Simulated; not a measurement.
C2H4Na: results and run times by method

C2H4Na has 7 atoms, and is taken here with a charge of −1 and with spin multiplicity 1. A run at the r²SCAN-D4/def2-SVPD level (90 basis functions) finished in 2.4 s, on 1 thread of an Arm Neoverse V1. Every run below took under ten seconds.

Neighbour distances: Na–C 2.34 to 2.84 Å, C–C 1.33 Å, Na–H 1.68 Å, C–H 1.10 to 1.12 Å. Single points, run with an electronic-structure code. Each one ran with 1 thread of an Arm Neoverse V1.

Method     Basis                     Energy (hartree)  Wall time  Notes
r²SCAN-D4  def2-SVPD (90 functions)  −240.63205        2.4 s      no search from other starts
HF         STO-3G (23 functions)     −236.64500        0.10 s

No ratio is drawn from the two times, since the runs differ in settings.

The r²SCAN-D4/def2-SVPD run was launched with:
    dft run input.yaml --threads 1 --pin off --max-ram 2610MiB --events-out events.jsonl --progress --plain --runs-dir runs

Times are wall-clock times, each measured once on a host shared with other jobs, which makes it rough. The times of the program are those of a development build of December 2026. Unless noted, its times include a search for a lower state from other starts. The results hold for the settings shown, and need not be converged.
